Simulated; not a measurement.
# Ba8Hf5Zr3O24: results and run times by method

The system is a periodic cell of composition Ba8Hf5Zr3O24. A run at the HSE06 level (40 atoms, 1×1×1 shifted k mesh) finished in 18 s, on one NVIDIA GB300 GPU and 8 threads of an Arm Neoverse V2. Every run below took under a minute.

Cell: 40 atoms, edges of 8.331 Å, angles of 90°, 14.46 Å³ per atom. Single point with forces, populations and analysis of states, computed with an electronic-structure code. Settings: plane waves to 420 eV with PAW; a 1×1×1 shifted k mesh; no spin polarisation; symmetry off. HSE06 took 18 s on one NVIDIA GB300 GPU and 8 threads of an Arm Neoverse V2. Result: gap 5.88 eV, largest force 0.094 eV/Å.

Starting cell: 40 atoms, edges of 8.333 Å, angles of 90°, 14.47 Å³ per atom. Relaxation of the atoms and part of the cell, computed with an electronic-structure code. Further output: populations. Settings: plane waves to 420 eV with PAW; a 1×1×1 shifted k mesh; no spin polarisation; symmetry off. PBEsol took 5.7 s on one NVIDIA GB300 GPU and 8 threads of an Arm Neoverse V2. Result: relaxed volume 14.46 Å³/atom, gap 4.23 eV.

The HSE06 run was launched with `dft run in.yaml --threads 8 --pin off --max-ram 118750MiB --runs-dir r --events-out ev --progress --plain --backend cuda --devices 0,`.

Times are wall-clock times, each measured once on a host shared with other jobs, which makes it rough. Other jobs may have used the GPU too. The program was a development build of December 2026, and later builds may differ in speed. Gaps are read on the k mesh, which can miss the band edges. The 1×1×1 mesh is coarse, and a denser one would cost more. The results hold for the settings shown, and need not be converged.
